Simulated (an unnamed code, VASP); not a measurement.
# Rb3Cu: results and run times by method

The system is a crystal of composition Rb3Cu. A relaxation of cell and atoms at the r²SCAN level (4 atoms, 10×10×10 k mesh) finished in 5.3 min in the unnamed code, on 1 thread of an Arm Neoverse N1.

Starting cell: 4 atoms, space group Fm-3m, edges of 5.918 Å, angles of 60°, 36.64 Å³ per atom. Relaxation of cell and atoms, computed with the unnamed code. Settings: plane waves to 500 eV with PAW; a 10×10×10 k mesh; no spin polarisation. r²SCAN took 5.3 min on 1 thread of an Arm Neoverse N1. Result: relaxed volume 50.54 Å³/atom, no gap.

Starting cell: 4 atoms, space group Fm-3m, edges of 6.586 Å, angles of 60°, 50.49 Å³ per atom. Relaxation of cell and atoms, run with VASP 6.6.1. Settings: plane waves to 600 eV with PAW (Cu, Rb_sv); a 10×10×10 k mesh; no spin polarisation; PBE. Result: relaxed volume 54.06 Å³/atom, no gap.

The r²SCAN run was launched with `dft run input.yaml --threads 1 --pin off --max-ram 2560MiB --backend cpu --events-out ev --progress --plain --runs-dir out`.

Each time is the wall time of a single run on a shared host, where other jobs can slow it. The unnamed code was a development build of December 2026, and later builds may differ in speed. Results belong to these settings; their convergence is not shown here.
